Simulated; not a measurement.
# The cost of calculations on Si2H6OClF3

Si2H6OClF3 has 13 atoms, and is taken here as neutral and with spin multiplicity 1. A run at the CCSD(T)/def2-TZVPP level (334 basis functions) took 9.0 s, on one NVIDIA H100 GPU and 4 threads of an AMD EPYC 7R13 (Zen 3). Every run below took under ten seconds.

Neighbour distances include: Si–Cl 2.30 Å, Si–F 1.58 to 1.96 Å, Si–O 1.62 Å, Cl–H 1.64 Å. The geometry comes from a search for a transition state. Single points, run with an electronic-structure code.

| Method | Basis | Energy (hartree) | Correlation energy (hartree) | HOMO–LUMO gap (eV) | Wall time | Hardware | Notes |
| --- | --- | --- | --- | --- | --- | --- | --- |
| LDA | def2-TZVPP (334 functions) | −1411.65911 | – | – | 3.2 s | 1 × NVIDIA H100 + 4 threads, AMD EPYC 7R13 (Zen 3) |  |
| PBE-D4 | def2-TZVPP (334 functions) | −1417.07703 | – | – | 2.2 s | 1 × NVIDIA H100 + 4 threads, AMD EPYC 7R13 (Zen 3) |  |
| B97M-V | def2-TZVPP (334 functions) | −1417.52540 | – | – | 4.9 s | 1 × NVIDIA H100 + 4 threads, AMD EPYC 7R13 (Zen 3) |  |
| r²SCAN-D4 | def2-TZVPP (334 functions) | −1417.69172 | – | – | 3.1 s | 1 × NVIDIA H100 + 4 threads, AMD EPYC 7R13 (Zen 3) |  |
| HF | STO-3G (53 functions) | −1397.18342 | – | – | 0.25 s | 4 threads, AMD EPYC 7R13 (Zen 3) |  |
| B3LYP-D4 | def2-TZVPP (334 functions) | −1418.00130 | – | – | 2.8 s | 1 × NVIDIA H100 + 4 threads, AMD EPYC 7R13 (Zen 3) |  |
| PBE0-D4 | def2-TZVPP (334 functions) | −1417.16670 | – | 6.83 | 3.8 s | 1 × NVIDIA H100 + 4 threads, AMD EPYC 7R13 (Zen 3) |  |
| ωB97M-V | def2-TZVPP (334 functions) | −1417.75670 | – | – | 3.9 s | 1 × NVIDIA H100 + 4 threads, AMD EPYC 7R13 (Zen 3) |  |
| B2PLYP | def2-TZVPP (334 functions) | −1417.34489 | – | – | 4.9 s | 1 × NVIDIA H100 + 4 threads, AMD EPYC 7R13 (Zen 3) | 19 frozen orbitals |
| MP2 | def2-QZVPP (618 functions) | −1416.06298 | −1.62590 | – | 6.0 s | 1 × NVIDIA H100 + 4 threads, AMD EPYC 7R13 (Zen 3) | 19 frozen orbitals |
| RPA@PBE | def2-TZVPP (334 functions) | −1416.62488 | −2.34509 | – | 4.4 s | 1 × NVIDIA H100 + 4 threads, AMD EPYC 7R13 (Zen 3) | 19 frozen orbitals |
| CCSD(T) | def2-TZVPP (334 functions) | −1415.97114 | −1.58356 | – | 9.0 s | 1 × NVIDIA H100 + 4 threads, AMD EPYC 7R13 (Zen 3) | 19 frozen orbitals |

No ratio to PBE-D4/def2-TZVPP is drawn for the higher levels, because of different settings or a GPU on a shared host.

The CCSD(T)/def2-TZVPP run was launched with `dft run in.yaml --threads 4 --pin off --events-out ev --progress --plain --max-ram 66560MiB --backend cuda --devices 0, --max-vram 37GiB`.

Each time is the wall time of a single run on a host shared with other jobs, which makes it rough. Other jobs may have used the GPU too. The times of the program are those of a development build of December 2026. Unless noted, its times include a search for a lower state from other starts. The results hold for the settings shown, and need not be converged.
